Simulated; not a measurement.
BeCd35S36: results and run times by method

The system is a supercell of composition BeCd35S36. A run at the HSE06 level (72 atoms, 1×1×1 shifted k mesh) needed 37 s, on one NVIDIA H100 GPU and 4 threads of an AMD EPYC 7R13 (Zen 3), building on an earlier run. Every run below took under a minute.

Cell: 72 atoms, edges of 12.492, 12.492 and 13.535 Å, angles of 90°, 90° and 120°, 25.40 Å³ per atom. Single points with forces, run with an electronic-structure code. Settings: no spin polarisation. Each one ran with one NVIDIA H100 GPU and 4 threads of an AMD EPYC 7R13 (Zen 3).

Method  Basis                         k mesh         Gap (eV)  Largest force (eV/Å)  Wall time  Notes
PBE     PAW (an earlier set), 420 eV  2×2×2 shifted  1.90      0.039                 18 s       started from an earlier run; also populations and analysis of states
r²SCAN  PAW (an earlier set), 500 eV  1×1×1 shifted  2.87      0.117                 6.7 s
HSE06   PAW (an earlier set), 420 eV  1×1×1 shifted  3.48      0.106                 37 s       started from an earlier run; also populations and analysis of states

No ratio to PBE is drawn for r²SCAN or HSE06, since the runs differ in settings.

Each time is the wall time of a single run on a shared host, where other jobs can slow it. Other jobs may have used the GPU too. The program was a development build of December 2026, and later builds may differ in speed. Gaps lie between the cell's highest filled and lowest empty level on the k mesh. The results hold for the settings shown, and need not be converged.
